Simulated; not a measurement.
# How long does ωB97X-V take for GeSiH4O?

GeSiH4O (SMILES [O]1[SiH2][GeH2]1) has 7 atoms, and is taken here as neutral and with spin multiplicity 3, which need not be its ground state. A run at the ωB97X-V/aug-pcseg-2 level (247 basis functions) finished in 86 s, on 2 threads of an Arm Neoverse V2. Every run below took under five minutes.

Neighbour distances include: Ge–Si 2.26 Å, Ge–O 1.89 Å, Si–O 1.65 Å, Ge–H 1.54 Å. Single points with forces, computed with an electronic-structure code. Settings: unrestricted. Each one ran with 2 threads of an Arm Neoverse V2.
- PBEsol (STO-3G, 36 functions): 2.3 s; energy −2412.62631 hartree, dipole 0.16 D
- ωB97X-V (aug-pcseg-2, 247 functions; density fitting): 86 s; energy −2443.80688 hartree, dipole 1.23 D

No ratio is drawn from the two times, since the runs differ in settings.

The ωB97X-V/aug-pcseg-2 run was launched with `dft run in.yaml --threads 2 --pin off --events-out ev --progress --plain --max-ram 4352MiB`.

Each time is the wall time of a single run on a shared host, where other jobs can slow it. The program was a development build of December 2026, and later builds may differ in speed. Unless noted, its times include a search for a lower state from other starts. Results belong to these settings; their convergence is not shown here.
